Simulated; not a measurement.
# CH9NSSi2: results and run times by method

CH9NSSi2 (SMILES C[SiH2]N([SiH3])S) has 14 atoms, and is taken here as neutral and with spin multiplicity 1. A run at the r²SCAN-D4/def2-SVP level (127 basis functions) finished in 3.6 s, on 2 threads of an Intel Xeon Platinum 8259CL (Cascade Lake). Every run below took under ten seconds.

Neighbour distances include: N–S 1.72 Å, Si–N 1.74 to 1.75 Å, Si–C 1.90 Å, S–H 1.35 Å. Single points, run with an electronic-structure code. Each one ran with 2 threads of an Intel Xeon Platinum 8259CL (Cascade Lake).

| Method | Basis | Energy (hartree) | HOMO–LUMO gap (eV) | Wall time | Notes |
| --- | --- | --- | --- | --- | --- |
| r²SCAN-D4 | def2-SVP (127 functions) | −1074.95216 | 5.20 | 3.6 s | no search from other starts |
| HF | STO-3G (46 functions) | −1060.80295 | – | 0.52 s |  |

No ratio is drawn from the two times, since the runs differ in settings.

The r²SCAN-D4/def2-SVP run was launched with `dft run input.yaml --threads 2 --pin off --max-ram 5220MiB --events-out events.jsonl --progress --plain --runs-dir runs`.

Each time is the wall time of a single run on a shared host, where other jobs can slow it. The times of the program are those of a development build of December 2026. Unless noted, its times include a search for a lower state from other starts. Results belong to these settings; their convergence is not shown here.
